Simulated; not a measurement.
# The cost of calculations on GeAs

GeAs has 2 atoms, and is taken here as neutral and with spin multiplicity 6, which need not be its ground state. A run at the CCSDT(Q)/cc-pVDZ level (54 basis functions) finished in 6.5 s, on 1 thread of an Arm Neoverse V2.

Neighbour distances: Ge–As 2.53 Å. Single points, run with an electronic-structure code.

| Method | Basis | Energy (hartree) | Correlation energy (hartree) | Wall time | Hardware | Notes |
| --- | --- | --- | --- | --- | --- | --- |
| BLYP | cc-pVDZ (54 functions) | −4312.78078 | – | 1.8 s | 1 thread, Arm Neoverse V2 | unrestricted |
| PBE | cc-pVDZ (54 functions) | −4312.02576 | – | 1.8 s | 1 thread, Arm Neoverse V2 | unrestricted |
| r²SCAN | cc-pVDZ (54 functions) | −4312.65473 | – | 4.3 s | 1 thread, Arm Neoverse V2 | unrestricted |
| HF | cc-pVDZ (54 functions) | −4309.44255 | – | 1.2 s | 1 thread, Arm Neoverse V2 | unrestricted |
| HSE06 | cc-pVDZ (54 functions) | −4312.15096 | – | 2.4 s | 1 thread, Arm Neoverse V2 | unrestricted |
| PBE0 | cc-pVDZ (54 functions) | −4312.14742 | – | 2.2 s | 1 thread, Arm Neoverse V2 | unrestricted |
| ωB97M-V | cc-pVDZ (54 functions) | −4312.44232 | – | 9.0 s | 1 thread, Arm Neoverse V2 | unrestricted |
| B2PLYP | cc-pVDZ (54 functions) | −4311.84279 | – | 2.6 s | 1 thread, Arm Neoverse V2 | 28 frozen orbitals; unrestricted |
| MP2 | def2-SVP (64 functions) | −4309.32223 | −0.36253 | 2.9 s | 1 thread, Arm Neoverse V1 | 18 frozen orbitals; unrestricted; also forces |
| RPA@PBE | cc-pVDZ (54 functions) | −4309.63164 | −0.21358 | 2.2 s | 1 thread, Arm Neoverse V2 | 28 frozen orbitals; unrestricted |
| CCSD(T) | cc-pVDZ (54 functions) | −4309.57941 | −0.13685 | 2.8 s | 1 thread, Arm Neoverse V2 | 28 frozen orbitals; unrestricted |
| CCSD(T) | cc-pVTZ (86 functions) | −4309.75380 | −0.17005 | 11 s | 1 thread, Arm Neoverse V1 | 28 frozen orbitals; unrestricted |
| BCCD(T) | cc-pVDZ (54 functions) | −4309.61225 | −0.16969 | 4.8 s | 1 thread, Arm Neoverse V2 | 18 frozen orbitals; unrestricted |
| CCSDT | STO-3G (36 functions) | −4260.94115 | −0.02375 | 4.9 s | 1 thread, Arm Neoverse V1 | 18 frozen orbitals; restricted open-shell; no search from other starts; also forces |
| CCSDT(Q) | cc-pVDZ (54 functions) | −4309.58037 | −0.13781 | 6.5 s | 1 thread, Arm Neoverse V2 | 28 frozen orbitals; unrestricted |

No ratio to PBE/cc-pVDZ is drawn for the higher levels, because of different hardware or settings or searches for a lower state. CCSDT(Q)/cc-pVDZ lies 0.96 millihartree below CCSD(T)/cc-pVDZ.

The CCSDT(Q)/cc-pVDZ run was launched with `dft run in.yaml --threads 1 --pin off --events-out ev --progress --plain --max-ram 2393MiB`.

Times are wall-clock times, each measured once on a shared host, where other jobs can slow it. The times of the program are those of a development build of December 2026. Unless noted, its times include a search for a lower state from other starts. Results belong to these settings; their convergence is not shown here.
